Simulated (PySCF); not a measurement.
# Timings for C6H5NO3: mPW1PW91 and PBE0

C6H5NO3 (SMILES O=COc1cc[n+]([O-])cc1) has 15 atoms, and is taken here as neutral and with spin multiplicity 1. An NMR calculation at the PBE0/pcSseg-1 level (195 basis functions) needed 23 s in PySCF, on 1 thread of an Intel Xeon 6975P-C (Granite Rapids).

Neighbour distances include: N–O 1.25 Å, C–O 1.19 to 1.40 Å, C–N 1.36 Å, C–C 1.37 to 1.39 Å. NMR calculations with field gradients, computed with PySCF 2.14.0 (with in-house routines). Settings: density fitting.

| Method | Basis | Mean C shielding (ppm) | Mean H shielding (ppm) | HOMO–LUMO gap (eV) | Wall time | Hardware |
| --- | --- | --- | --- | --- | --- | --- |
| PBE0 | pcSseg-1 (195 functions) | 43.2 | 23.90 | 5.15 | 23 s | 1 thread, Intel Xeon 6975P-C (Granite Rapids) |
| mPW1PW91 | IGLO-II (250 functions) | 46.2 | 24.51 | 5.16 | 63 s | 1 thread, Intel Xeon Platinum 8488C (Sapphire Rapids) |

No ratio is drawn from the two times, since the runs differ in hardware and settings.

Times are wall-clock times, each measured once on a host shared with other jobs, which makes it rough. Results belong to these settings; their convergence is not shown here.
